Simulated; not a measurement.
# LiCuSi2H4 at 2 levels of theory: results, times and hardware

LiCuSi2H4 has 8 atoms, and is taken here as neutral and with spin multiplicity 1. A run at the r²SCAN-D4/def2-SVP level (96 basis functions) needed 2.9 s, on 2 threads of an Arm Neoverse V2.

Neighbour distances include: Li–Cu 2.62 Å, Si–Si 2.31 Å, Li–Si 2.70 to 2.74 Å, Cu–H 1.50 to 1.53 Å. Single points, run with an electronic-structure code. Each run used 2 threads of an Arm Neoverse V2.
- r²SCAN-D4 (def2-SVP, 96 functions; no search from other starts): 2.9 s; energy −2228.82440 hartree
- HF (STO-3G, 45 functions): 1.4 s; energy −2201.07659 hartree

No cost ratio is given, since the runs differ in settings.

The r²SCAN-D4/def2-SVP run was launched with `dft run input.yaml --threads 2 --pin off --max-ram 4350MiB --events-out events.jsonl --progress --plain --runs-dir runs`.

Times are wall-clock times, each measured once on a host shared with other jobs, which makes it rough. The program was a development build of December 2026, and later builds may differ in speed. Unless noted, its times include a search for a lower state from other starts. The results hold for the settings shown, and need not be converged.
